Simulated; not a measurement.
# The cost of calculations on C12H16W

C12H16W has 29 atoms, and is taken here with a charge of +1 and with spin multiplicity 2. A run at the PBE0-D4/def2-TZVP level (508 basis functions) took 6.5 s, on one NVIDIA H100 GPU and 2 threads of an AMD EPYC 7R13 (Zen 3). Every run below took under ten seconds.

Neighbour distances: W–C 2.23 to 2.39 Å, C–C 1.43 to 1.50 Å, W–H 1.71 Å, C–H 1.10 to 1.11 Å. Single points, computed with an electronic-structure code. Settings: def2-TZVP (508 functions); unrestricted; no search from other starts; density fitting; core potential. Each one ran with one NVIDIA H100 GPU and 2 threads of an AMD EPYC 7R13 (Zen 3).
- PBE-D4 (started from an earlier run): 4.1 s; energy −533.43546 hartree
- revPBE-D4 (started from an earlier run): 4.7 s; energy −534.01776 hartree
- r²SCAN-D4 (started from an earlier run): 6.0 s; energy −533.75761 hartree
- CAM-B3LYP-D4 (started from an earlier run): 6.5 s; energy −533.66165 hartree
- LC-ωPBE (started from an earlier run): 5.5 s; energy −533.67868 hartree
- PBE0-D4: 6.5 s; energy −533.44522 hartree

No ratio to PBE-D4 is drawn for the higher levels, because of different settings or a start from an earlier run.

The PBE0-D4 run was launched with `dft run in.yaml --threads 2 --pin off --events-out ev --progress --plain --max-ram 32768MiB --backend cuda --devices 0, --max-vram 18GiB`.

Each time is the wall time of a single run on a shared host, where other jobs can slow it. Other jobs may have used the GPU too. The times of the program are those of a development build of December 2026. The results hold for the settings shown, and need not be converged.
